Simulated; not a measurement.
The cost of calculations on GaBNF

GaBNF has 4 atoms, and is taken here as neutral and with spin multiplicity 1. A run at the r²SCAN-D4/def2-SVP level (74 basis functions) finished in 4.2 s, on 1 thread of an Intel Xeon at 2.5 GHz (Skylake/Cascade Lake). Every run below took under ten seconds.

Neighbour distances: Ga–F 1.81 Å, Ga–N 2.08 Å, B–N 1.23 Å. Single points, computed with an electronic-structure code. Each one ran with 1 thread of an Intel Xeon at 2.5 GHz (Skylake/Cascade Lake).

Method     Basis                    Energy (hartree)  HOMO–LUMO gap (eV)  Wall time  Notes
r²SCAN-D4  def2-SVP (74 functions)  −2103.72203       0.75                4.2 s      no search from other starts
HF         STO-3G (33 functions)    −2076.78128       –                   1.5 s

No ratio is drawn from the two times, since the runs differ in settings.

The r²SCAN-D4/def2-SVP run was launched with:
    dft run input.yaml --threads 1 --pin off --max-ram 2610MiB --events-out events.jsonl --progress --plain --runs-dir runs

Times are wall-clock times, each measured once on a host shared with other jobs, which makes it rough. The program was a development build of December 2026, and later builds may differ in speed. Unless noted, its times include a search for a lower state from other starts. The results hold for the settings shown, and need not be converged.
